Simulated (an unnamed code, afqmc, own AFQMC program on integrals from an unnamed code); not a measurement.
# ZrSi: results and run times by method

ZrSi has 2 atoms, and is taken here with a charge of +1 and with spin multiplicity 8, which need not be its ground state.

Neighbour distances: Zr–Si 2.52 Å. Single points, run with the unnamed code. Settings: core potential.

| Method | Basis | Energy (hartree) | Correlation energy (hartree) | Wall time | Hardware | Notes |
| --- | --- | --- | --- | --- | --- | --- |
| PBE | def2-SVP (49 functions) | −335.63125 | – | 18 s | 1 thread, AMD EPYC 7R13 (Zen 3) | unrestricted |
| r²SCAN | def2-SVP (49 functions) | −335.79430 | – | 31 s | 1 thread, AMD EPYC 7R13 (Zen 3) | unrestricted |
| HF | def2-SVP (49 functions) | −334.86880 | – | 1.9 s | 1 thread, AMD EPYC 7R13 (Zen 3) | unrestricted |
| B3LYP | def2-SVP (49 functions) | −335.79008 | – | 14 s | 1 thread, AMD EPYC 7R13 (Zen 3) | unrestricted |
| PBE0 | def2-SVP (49 functions) | −335.64761 | – | 6.5 s | 1 thread, AMD EPYC 7R13 (Zen 3) | unrestricted |
| ωB97M-V | def2-SVP (49 functions) | −335.65594 | – | 29 s | 1 thread, AMD EPYC 7R13 (Zen 3) | unrestricted |
| B2PLYP | def2-SVP (49 functions) | −335.48306 | – | 12 s | 1 thread, AMD EPYC 7R13 (Zen 3) | 9 frozen orbitals; unrestricted |
| RPA@PBE | def2-SVP (49 functions) | −334.98508 | −0.13656 | 19 s | 1 thread, AMD EPYC 7R13 (Zen 3) | 9 frozen orbitals; unrestricted |
| CCSD(T) | def2-SVP (49 functions) | −334.91731 | −0.04851 | 18 s | 1 thread, AMD EPYC 7R13 (Zen 3) | 9 frozen orbitals; unrestricted |
| CCSD(T) | def2-QZVPP (151 functions) | −335.06293 | −0.06794 | 72 s | 1 × NVIDIA H100 + 1 thread, AMD EPYC 7R13 (Zen 3) | 9 frozen orbitals; unrestricted |
| CCSDT(Q) | def2-SVP (49 functions) | −334.91764 | −0.04883 | 30 s | 1 thread, AMD EPYC 7R13 (Zen 3) | 9 frozen orbitals; unrestricted |
| CCSDTQ | def2-SVP (49 functions) | −334.91451 | −0.04934 | 54 s | 1 × NVIDIA H100 + 2 threads, AMD EPYC 7R13 (Zen 3) | 9 frozen orbitals; restricted open-shell |

No ratio to PBE/def2-SVP is drawn for the higher levels, because of different hardware or settings or searches for a lower state. CCSDT(Q)/def2-SVP lies 0.33 millihartree below CCSD(T)/def2-SVP.

The geometry is the same as above. Single point, run with afqmc (an in-house AFQMC program). Settings: def2-TZVP (77 functions); unrestricted; 7 correlated electrons; integrals made beforehand. AFQMC/CISD (phaseless, with the CISD trial state; statistical error 0.09 millihartree) result: energy −335.04271 hartree.

The AFQMC/CISD/def2-TZVP run was launched with `afqmc ham --method phaseless --trial cisd --walkers 3800 --populations 20 --least-time 60 --time-step 0.005 --steps-per-block 50 --equilibration-blocks 40 --max-blocks 4000 --target-error 0.00016 --factor-cut 1e-05 --start spin_pure --seed 8244 --release-times 0.24,0.51,0.99,1.62,2.4 --release-step 0.03 --release-every 3 --taylor-order 6`.

Times are wall-clock times, each measured once on a host shared with other jobs, which makes it rough. Other jobs may have used the GPU too. The unnamed code was a development build of December 2026, and later builds may differ in speed. Unless noted, its times include a search for a lower state from other starts. The results hold for the settings shown, and need not be converged.
